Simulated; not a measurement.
What PBE and CCSDT(Q) cost for AlBP

AlBP has 3 atoms, and is taken here as neutral and with spin multiplicity 4, which need not be its ground state. A run at the CCSDT(Q)/cc-pVTZ level (98 basis functions) took 31 s, on one NVIDIA H100 GPU and 2 threads of an AMD EPYC 7R13 (Zen 3). Every run below took under a minute.

Neighbour distances: B–P 1.67 Å, Al–B 2.00 Å. Single points, computed with an electronic-structure code. Settings: cc-pVTZ (98 functions); unrestricted.

Method    Energy (hartree)  Correlation energy (hartree)  Wall time  Hardware                                            Notes
PBE       −608.15788        –                             6.5 s      1 × NVIDIA H100 + 2 threads, AMD EPYC 7R13 (Zen 3)
B97M-V    −608.35741        –                             9.0 s      1 × NVIDIA H100 + 2 threads, AMD EPYC 7R13 (Zen 3)
r²SCAN    −608.42311        –                             5.5 s      1 × NVIDIA H100 + 2 threads, AMD EPYC 7R13 (Zen 3)
HF        −607.23616        –                             10 s       1 thread, AMD EPYC 7R13 (Zen 3)
B3LYP     −608.52655        –                             7.0 s      1 × NVIDIA H100 + 2 threads, AMD EPYC 7R13 (Zen 3)
PBE0      −608.21022        –                             4.0 s      1 × NVIDIA H100 + 2 threads, AMD EPYC 7R13 (Zen 3)
ωB97M-V   −608.43427        –                             8.0 s      1 × NVIDIA H100 + 2 threads, AMD EPYC 7R13 (Zen 3)
B2PLYP    −608.22051        –                             7.0 s      1 × NVIDIA H100 + 2 threads, AMD EPYC 7R13 (Zen 3)  11 frozen orbitals
RPA@PBE   −607.67176        −0.46926                      8.5 s      1 × NVIDIA H100 + 2 threads, AMD EPYC 7R13 (Zen 3)  11 frozen orbitals
CCSD(T)   −607.51958        −0.28350                      16 s       1 × NVIDIA H100 + 2 threads, AMD EPYC 7R13 (Zen 3)  11 frozen orbitals
CCSDT(Q)  −607.52610        −0.29003                      31 s       1 × NVIDIA H100 + 2 threads, AMD EPYC 7R13 (Zen 3)  11 frozen orbitals

No ratio to PBE is drawn for the higher levels, because of searches for a lower state. CCSDT(Q) lies 6.52 millihartree below CCSD(T). The T1 diagnostic reaches 0.054, so coupled cluster is less dependable here than usual.

The CCSDT(Q) run was launched with:
    dft run in.yaml --threads 2 --pin off --events-out ev --progress --plain --max-ram 24576MiB --backend cuda --devices 0, --max-vram 18GiB

Each time is the wall time of a single run on a host shared with other jobs, which makes it rough. Other jobs may have used the GPU too. The program was a development build of December 2026, and later builds may differ in speed. Unless noted, its times include a search for a lower state from other starts. Results belong to these settings; their convergence is not shown here.
